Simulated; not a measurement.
# What PBE and PBE0 cost for B15P15H34

B15P15H34 has 64 atoms, and is taken here as neutral and with spin multiplicity 3, which need not be its ground state. A run at the PBE0-D4/def2-SVP level (650 basis functions) took 32 s, on one NVIDIA H100 GPU and 5 threads of an AMD EPYC 7R13 (Zen 3). Every run below took under a minute.

Neighbour distances: B–P 1.94 to 2.01 Å, P–H 1.42 to 1.44 Å, B–H 1.22 to 1.23 Å. Single points, computed with an electronic-structure code. Settings: def2-SVP (650 functions); unrestricted; no search from other starts; density fitting. Each one ran with one NVIDIA H100 GPU and 5 threads of an AMD EPYC 7R13 (Zen 3).

| Method | Energy (hartree) | Wall time | Notes |
| --- | --- | --- | --- |
| PBE-D4 | −5509.25111 | 20 s | started from an earlier run |
| PBE0-D4 | −5509.83281 | 32 s |  |

No cost ratio is given, since the runs differ in settings.

The PBE0-D4 run was launched with `dft run in.yaml --threads 5 --pin off --events-out ev --progress --plain --max-ram 66560MiB --backend cuda --devices 0, --max-vram 37GiB`.

Times are wall-clock times, each measured once on a host shared with other jobs, which makes it rough. Other jobs may have used the GPU too. The program was a development build of December 2026, and later builds may differ in speed. Results belong to these settings; their convergence is not shown here.
